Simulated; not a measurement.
# What HF and r²SCAN cost for BSiPNH8

BSiPNH8 has 12 atoms, and is taken here with a charge of +1 and with spin multiplicity 1. A run at the r²SCAN-D4/def2-SVP level (104 basis functions) needed 1.8 s, on 2 threads of an Intel Xeon Platinum 8259CL (Cascade Lake). Every run below took under ten seconds.

Neighbour distances include: P–N 1.68 Å, Si–N 1.75 Å, B–P 1.91 Å, P–H 1.39 Å. Single points, run with an electronic-structure code. Each one ran with 2 threads of an Intel Xeon Platinum 8259CL (Cascade Lake).

| Method | Basis | Energy (hartree) | HOMO–LUMO gap (eV) | Wall time | Notes |
| --- | --- | --- | --- | --- | --- |
| r²SCAN-D4 | def2-SVP (104 functions) | −714.62066 | 4.24 | 1.8 s | no search from other starts |
| HF | STO-3G (36 functions) | −705.11926 | – | 0.22 s |  |

No cost ratio is given, since the runs differ in settings.

The r²SCAN-D4/def2-SVP run was launched with `dft run input.yaml --threads 2 --pin off --max-ram 4350MiB --events-out events.jsonl --progress --plain --runs-dir runs`.

Each time is the wall time of a single run on a host shared with other jobs, which makes it rough. The program was a development build of December 2026, and later builds may differ in speed. Unless noted, its times include a search for a lower state from other starts. Results belong to these settings; their convergence is not shown here.
